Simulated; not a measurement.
# What PBE and HSE06 cost for Mo23Te49

The system is a supercell of composition Mo23Te49 with a charge of +2 per cell. A run at the HSE06 level (72 atoms, 1×1×1 shifted k mesh) took 2.6 min, on one NVIDIA H100 GPU and 4 threads of an AMD EPYC 7R13 (Zen 3), building on an earlier run. Every run below took under five minutes.

Cell: 72 atoms, edges of 12.031, 12.031 and 13.773 Å, angles of 90°, 90° and 120°, 23.98 Å³ per atom. Single points with forces, run with an electronic-structure code. Settings: spin-polarised; total moment held. Hardware for each run: one NVIDIA H100 GPU and 4 threads of an AMD EPYC 7R13 (Zen 3).

| Method | Basis | k mesh | Gap (eV) | Largest force (eV/Å) | Net moment (μB) | Wall time | Notes |
| --- | --- | --- | --- | --- | --- | --- | --- |
| PBE | PAW (an earlier set), 420 eV | 2×2×2 shifted | 0.07 | 0.216 | 2.00 | 51 s | started from an earlier run; also populations, field gradients and analysis of states |
| r²SCAN | PAW (an earlier set), 500 eV | 2×2×2 shifted | 0.17 | 0.339 | 2.00 | 49 s |  |
| HSE06 | PAW (an earlier set), 420 eV | 1×1×1 shifted | – | 0.551 | – | 2.6 min | started from an earlier run; also populations, field gradients and analysis of states |

No ratio to PBE is drawn for r²SCAN or HSE06, since the runs differ in settings. At one k point in this cell, the results of HSE06 may be off.

Times are wall-clock times, each measured once on a shared host, where other jobs can slow it. Other jobs may have used the GPU too. The program was a development build of December 2026, and later builds may differ in speed. With spin, its times can include a search for a lower state. Gaps lie between the cell's highest filled and lowest empty level on the k mesh. The results hold for the settings shown, and need not be converged.
